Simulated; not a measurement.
How long does HSE06 take for BeCd15S16?

The system is a supercell of composition BeCd15S16 with a charge of +1 per cell. A run at the HSE06 level (32 atoms, 1×1×1 shifted k mesh) took 5.6 min, on 8 threads of an Arm Neoverse V1, building on an earlier run. Every run below took under ten minutes.

Cell: 32 atoms, edges of 8.328, 8.328 and 13.535 Å, angles of 90°, 90° and 120°, 25.40 Å³ per atom. Single points with forces, computed with an electronic-structure code. Settings: a 1×1×1 shifted k mesh; spin-polarised; total moment held. Each one ran with 8 threads of an Arm Neoverse V1.

Method  Basis                         Gap (eV)  Largest force (eV/Å)  Net moment (μB)  Wall time  Notes
PBE     PAW (an earlier set), 550 eV  0.04      0.021                 1.00             27 s
r²SCAN  PAW (an earlier set), 500 eV  0.07      0.108                 1.00             44 s
HSE06   PAW (an earlier set), 420 eV  –         0.092                 –                5.6 min    started from an earlier run; also populations, field gradients and analysis of states

No ratio to PBE is drawn for r²SCAN or HSE06, since the runs differ in settings. At one k point in this cell, the results of HSE06 may be off.

The HSE06 run was launched with:
    dft run input.yaml --threads 8 --pin off --max-ram 19783MiB --backend cpu --events-out ev --progress --plain --runs-dir out

Times are wall-clock times, each measured once on a shared host, where other jobs can slow it. The times of the program are those of a development build of December 2026. With spin, its times can include a search for a lower state. Gaps lie between the cell's highest filled and lowest empty level on the k mesh. The 1×1×1 mesh is coarse, and a denser one would cost more. The results hold for the settings shown, and need not be converged.
